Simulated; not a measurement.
# C2H4BrN at 11 levels of theory: results, times and hardware

C2H4BrN (SMILES C=C(N)Br) has 8 atoms, and is taken here as neutral and with spin multiplicity 1. A run at the CCSD(T)/def2-TZVPP level (197 basis functions) finished in 2.6 min, on 2 threads of an Arm Neoverse V1. Every run below took under five minutes.

Neighbour distances include: C–Br 1.90 Å, C–N 1.38 Å, C–C 1.33 Å, N–H 1.01 Å. Single points, computed with an electronic-structure code. Hardware for each run: 2 threads of an Arm Neoverse V1.

| Method | Basis | Energy (hartree) | Correlation energy (hartree) | HOMO–LUMO gap (eV) | Dipole (D) | Wall time | Notes |
| --- | --- | --- | --- | --- | --- | --- | --- |
| LDA | def2-TZVPP (197 functions) | −2702.82572 | – | 4.34 | – | 1.6 s |  |
| BLYP-D4 | def2-TZVPP (197 functions) | −2707.54465 | – | 4.31 | – | 2.7 s |  |
| B97M-V | def2-TZVPP (197 functions) | −2707.08814 | – | 4.99 | – | 13 s |  |
| r²SCAN-D4 | def2-TZVPP (197 functions) | −2707.46670 | – | 4.87 | 2.23 | 7.5 s | also forces |
| CAM-B3LYP-D4 | def2-TZVPP (197 functions) | −2707.61881 | – | 8.99 | – | 4.7 s |  |
| HSE06-D4 | def2-TZVPP (197 functions) | −2707.10339 | – | 5.79 | – | 4.4 s |  |
| PBE0-D4 | def2-TZVPP (197 functions) | −2707.10660 | – | 6.57 | – | 4.0 s |  |
| PBE-QIDH | def2-TZVPP (197 functions) | −2706.77039 | – | – | – | 8.0 s | 12 frozen orbitals |
| MP2 | def2-QZVPP (380 functions) | −2706.18002 | −1.16879 | – | – | 30 s | 12 frozen orbitals |
| RPA@PBE | def2-TZVPP (197 functions) | −2706.18087 | −1.27038 | – | – | 7.5 s | 12 frozen orbitals |
| CCSD(T) | def2-TZVPP (197 functions) | −2705.82791 | −0.87221 | – | – | 2.6 min | 12 frozen orbitals |

With matching settings and hardware, PBE-QIDH/def2-TZVPP took about 5.2 times as long as LDA/def2-TZVPP, RPA@PBE/def2-TZVPP about 4.8 times and CCSD(T)/def2-TZVPP about 100 times. No ratio to LDA/def2-TZVPP is drawn for r²SCAN-D4/def2-TZVPP or MP2/def2-QZVPP, since the runs differ in settings.

The CCSD(T)/def2-TZVPP run was launched with `dft run in.yaml --threads 2 --pin off --events-out ev --progress --plain --max-ram 4352MiB`.

Times are wall-clock times, each measured once on a host shared with other jobs, which makes it rough. The times of the program are those of a development build of December 2026. Unless noted, its times include a search for a lower state from other starts. Results belong to these settings; their convergence is not shown here.
